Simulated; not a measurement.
# How long does PBE0 take for C2H9GeNSi?

C2H9GeNSi has 14 atoms, and is taken here as neutral and with spin multiplicity 3, which need not be its ground state. A run at the PBE0/def2-SVPD level (194 basis functions) took 11 s, on 4 threads of an Arm Neoverse V1. Every run below took under a minute.

Neighbour distances include: Ge–Si 2.71 Å, Ge–N 1.87 Å, Ge–C 1.97 to 1.99 Å, Si–N 1.75 Å. Single point, computed with an electronic-structure code. Settings: def2-SVPD (194 functions); unrestricted. PBE0 took 11 s on 4 threads of an Arm Neoverse V1. Result: energy −2501.73434 hartree.

Another geometry was used too. Neighbour distances include: Ge–Si 2.74 Å, Ge–N 1.86 Å, Ge–C 1.98 Å, Si–N 1.72 Å. Single point, computed with an electronic-structure code. Settings: def2-SVP (137 functions); unrestricted; no search from other starts. r²SCAN-D4 took 4.5 s on 4 threads of an Arm Neoverse V1. Result: energy −2502.15558 hartree.

The PBE0/def2-SVPD run was launched with `dft run input.yaml --threads 4 --pin off --max-ram 7830MiB --events-out events.jsonl --progress --plain --runs-dir runs`.

Times are wall-clock times, each measured once on a host shared with other jobs, which makes it rough. The program was a development build of December 2026, and later builds may differ in speed. Unless noted, its times include a search for a lower state from other starts. Results belong to these settings; their convergence is not shown here.
